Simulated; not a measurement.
# The cost of calculations on CH2F2GeSi

CH2F2GeSi (SMILES F[SiH](F)[CH]=[Ge]) has 7 atoms, and is taken here as neutral and with spin multiplicity 3, which need not be its ground state. A run at the PBE0/def2-TZVPD level (232 basis functions) finished in 2.0 min, on 2 threads of an AMD EPYC (Zen 3). Every run below took under five minutes.

Neighbour distances include: Ge–C 1.81 Å, Si–F 1.62 to 1.65 Å, Si–C 1.81 Å, Si–H 1.48 Å. Single point, run with an electronic-structure code. Settings: def2-TZVPD (232 functions); unrestricted. PBE0 took 2.0 min on 2 threads of an AMD EPYC (Zen 3). Result: energy −2604.99203 hartree.

Another geometry was used too. Neighbour distances include: Ge–C 1.83 Å, Si–F 1.61 to 1.63 Å, Si–C 1.85 Å, Si–H 1.45 Å. Single point, computed with an electronic-structure code. Settings: def2-SVP (102 functions); unrestricted; no search from other starts. r²SCAN-D4 took 15 s on 2 threads of an AMD EPYC (Zen 3). Result: energy −2604.81185 hartree.

The PBE0/def2-TZVPD run was launched with `dft run input.yaml --threads 2 --pin off --max-ram 4350MiB --events-out events.jsonl --progress --plain --runs-dir runs`.

Each time is the wall time of a single run on a host shared with other jobs, which makes it rough. The program was a development build of December 2026, and later builds may differ in speed. Unless noted, its times include a search for a lower state from other starts. The results hold for the settings shown, and need not be converged.
